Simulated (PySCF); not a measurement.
# How long does B3LYP take for C7H5F2?

C7H5F2 (SMILES C=Cc1c[c-](F)cc1F) has 14 atoms, and is taken here with a charge of −1 and with spin multiplicity 1. An NMR calculation at the B3LYP/IGLO-II level (228 basis functions) took 27 s in PySCF, on 1 thread of an Arm Neoverse V2. Every run below took under a minute.

Neighbour distances: C–F 1.38 Å, C–C 1.34 to 1.43 Å, C–H 1.07 to 1.09 Å. NMR calculations, computed with PySCF 2.14.0 (with in-house routines). Settings: density fitting. Each one ran with 1 thread of an Arm Neoverse V2.

| Method | Basis | Mean C shielding (ppm) | Mean H shielding (ppm) | HOMO–LUMO gap (eV) | Wall time | Notes |
| --- | --- | --- | --- | --- | --- | --- |
| KT3 | cc-pVDZ (151 functions) | 97.0 | 27.50 | 3.25 | 29 s |  |
| B3LYP | IGLO-II (228 functions) | 71.8 | 27.54 | 4.51 | 27 s |  |
| PBE0 | 6-311G** (192 functions) | 79.7 | 27.27 | 4.96 | 27 s | also field gradients and a triplet excitation |

No ratio to KT3/cc-pVDZ is drawn for B3LYP/IGLO-II or PBE0/6-311G**, since the runs differ in settings.

Each time is the wall time of a single run on a shared host, where other jobs can slow it. Results belong to these settings; their convergence is not shown here.
